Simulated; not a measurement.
# C3H3FLiNa at 2 levels of theory: results, times and hardware

C3H3FLiNa has 9 atoms, and is taken here as neutral and with spin multiplicity 1. A run at the r²SCAN-D4/def2-SVP level (95 basis functions) took 1.8 s, on 2 threads of an Arm Neoverse V2. Every run below took under ten seconds.

Neighbour distances include: Na–F 1.87 Å, Na–C 2.34 to 2.66 Å, Na–Li 2.65 Å, C–C 1.31 to 1.55 Å. Single points, run with an electronic-structure code. Hardware for each run: 2 threads of an Arm Neoverse V2.
- r²SCAN-D4 (def2-SVP, 95 functions; no search from other starts): 1.8 s; energy −385.41065 hartree
- HF (STO-3G, 37 functions): 0.14 s; energy −379.17824 hartree

No cost ratio is given, since the runs differ in settings.

The r²SCAN-D4/def2-SVP run was launched with `dft run input.yaml --threads 2 --pin off --max-ram 4350MiB --events-out events.jsonl --progress --plain --runs-dir runs`.

Times are wall-clock times, each measured once on a host shared with other jobs, which makes it rough. The times of the program are those of a development build of December 2026. Unless noted, its times include a search for a lower state from other starts. Results belong to these settings; their convergence is not shown here.
